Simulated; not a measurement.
# The cost of calculations on C4H3F3N2

C4H3F3N2 (SMILES Fc1[nH]ncc1C(F)F) has 12 atoms, and is taken here as neutral and with spin multiplicity 1. A run at the r²SCAN-D4/def2-SVP level (141 basis functions) finished in 2.7 s, on 4 threads of an Arm Neoverse N1. Every run below took under ten seconds.

Neighbour distances include: C–F 1.33 to 1.36 Å, N–N 1.33 Å, C–N 1.31 to 1.34 Å, C–C 1.38 to 1.49 Å. Single points, computed with an electronic-structure code. Each one ran with 4 threads of an Arm Neoverse N1.

| Method | Basis | Energy (hartree) | Wall time | Notes |
| --- | --- | --- | --- | --- |
| r²SCAN-D4 | def2-SVP (141 functions) | −562.53378 | 2.7 s | no search from other starts |
| HF | STO-3G (48 functions) | −552.91732 | 0.32 s |  |

No cost ratio is given, since the runs differ in settings.

The r²SCAN-D4/def2-SVP run was launched with `dft run input.yaml --threads 4 --pin off --max-ram 7830MiB --events-out events.jsonl --progress --plain --runs-dir runs`.

Times are wall-clock times, each measured once on a host shared with other jobs, which makes it rough. The program was a development build of December 2026, and later builds may differ in speed. Unless noted, its times include a search for a lower state from other starts. The results hold for the settings shown, and need not be converged.
